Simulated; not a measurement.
Timings for AlGeSiNH: HF and r²SCAN

AlGeSiNH (SMILES [Si][AlH][N][Ge]) has 5 atoms, and is taken here as neutral and with spin multiplicity 2. A run at the r²SCAN-D4/def2-SVP level (87 basis functions) took 14 s, on 1 thread of an AMD EPYC 7R43 (Zen 3).

Neighbour distances: Ge–N 1.66 Å, Al–Si 2.37 Å, Al–N 1.81 Å, Al–H 1.59 Å. Single points, run with an electronic-structure code. Settings: unrestricted. Each one ran with 1 thread of an AMD EPYC 7R43 (Zen 3).

Method     Basis                    Energy (hartree)  Wall time  Notes
r²SCAN-D4  def2-SVP (87 functions)  −2663.64310       14 s       no search from other starts
HF         STO-3G (42 functions)    −2630.59874       9.9 s

No cost ratio is given, since the runs differ in settings. ⟨S²⟩ of the unrestricted determinant reaches 1.37, against 0.75 for a pure spin state.

The r²SCAN-D4/def2-SVP run was launched with:
    dft run input.yaml --threads 1 --pin off --max-ram 2610MiB --events-out events.jsonl --progress --plain --runs-dir runs

Each time is the wall time of a single run on a shared host, where other jobs can slow it. The program was a development build of December 2026, and later builds may differ in speed. Unless noted, its times include a search for a lower state from other starts. The results hold for the settings shown, and need not be converged.
